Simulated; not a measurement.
# What HF and r²SCAN cost for CH2ClF3Ge

CH2ClF3Ge (SMILES F.F[CH]1[Cl+][Ge-]1[F]) has 8 atoms, and is taken here as neutral and with spin multiplicity 1. A run at the r²SCAN-D4/def2-SVP level (116 basis functions) needed 3.3 s, on 2 threads of an Intel Xeon Platinum 8375C (Ice Lake).

Neighbour distances include: Ge–Cl 2.55 Å, Ge–F 1.86 Å, Ge–C 2.11 Å, C–Cl 1.81 Å. No bond of normal length joins CHClF2Ge and HF, which come within 1.95 Å. Single points, run with an electronic-structure code. Hardware for each run: 2 threads of an Intel Xeon Platinum 8375C (Ice Lake).

| Method | Basis | Energy (hartree) | HOMO–LUMO gap (eV) | Wall time | Notes |
| --- | --- | --- | --- | --- | --- |
| r²SCAN-D4 | def2-SVP (116 functions) | −2875.19872 | 4.45 | 3.3 s | no search from other starts |
| HF | STO-3G (49 functions) | −2838.93423 | – | 0.85 s |  |

No ratio is drawn from the two times, since the runs differ in settings.

The r²SCAN-D4/def2-SVP run was launched with `dft run input.yaml --threads 2 --pin off --max-ram 4350MiB --events-out events.jsonl --progress --plain --runs-dir runs`.

Times are wall-clock times, each measured once on a shared host, where other jobs can slow it. The program was a development build of December 2026, and later builds may differ in speed. Unless noted, its times include a search for a lower state from other starts. The results hold for the settings shown, and need not be converged.
